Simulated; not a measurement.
# The cost of calculations on BSnSiH3

BSnSiH3 (SMILES [BH2][Sn]#[SiH]) has 6 atoms, and is taken here as neutral and with spin multiplicity 1. A run at the r²SCAN-D4/def2-SVP level (73 basis functions) needed 1.1 s, on 2 threads of an Arm Neoverse V1. Every run below took under ten seconds.

Neighbour distances: Sn–Si 2.36 Å, B–Sn 2.27 Å, Si–H 1.48 Å, B–H 1.17 Å. Single points, run with an electronic-structure code. Hardware for each run: 2 threads of an Arm Neoverse V1.

| Method | Basis | Energy (hartree) | Wall time | Notes |
| --- | --- | --- | --- | --- |
| r²SCAN-D4 | def2-SVP (73 functions) | −530.24256 | 1.1 s | no search from other starts; core potential |
| HF | STO-3G (44 functions) | −6274.82216 | 0.44 s |  |

No ratio is drawn from the two times, since the runs differ in settings.

The r²SCAN-D4/def2-SVP run was launched with `dft run input.yaml --threads 2 --pin off --max-ram 4350MiB --events-out events.jsonl --progress --plain --runs-dir runs`.

Each time is the wall time of a single run on a host shared with other jobs, which makes it rough. The program was a development build of December 2026, and later builds may differ in speed. Unless noted, its times include a search for a lower state from other starts. The results hold for the settings shown, and need not be converged.
